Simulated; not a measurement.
# Re3Co: results and run times by method

The system is a crystal of composition Re3Co. A relaxation of cell and atoms at the r²SCAN level (4 atoms, 4×4×4 k mesh) needed 9.3 s, on 1 thread of an AMD EPYC 9R45 (Zen 5). Every run below took under a minute.

Starting cell: 4 atoms, space group Pm-3m, edges of 3.945 Å, angles of 90°, 15.35 Å³ per atom. Relaxations of cell and atoms, run with an electronic-structure code. Settings: a 4×4×4 k mesh; no spin polarisation.

| Method | Basis | Relaxed volume (Å³/atom) | Gap (eV) | Wall time | Hardware |
| --- | --- | --- | --- | --- | --- |
| PBE | PAW, 420 eV | 21.41 | none | 18 s | 1 thread, Arm Neoverse V1 |
| r²SCAN | PAW, 500 eV | 20.84 | none | 9.3 s | 1 thread, AMD EPYC 9R45 (Zen 5) |

No ratio is drawn from the two times, since the runs differ in hardware and settings.

The r²SCAN run was launched with `dft run input.yaml --threads 1 --pin off --max-ram 3072MiB --backend cpu --events-out ev --progress --plain --runs-dir out`.

Each time is the wall time of a single run on a shared host, where other jobs can slow it. The times of the program are those of a development build of December 2026. The results hold for the settings shown, and need not be converged.
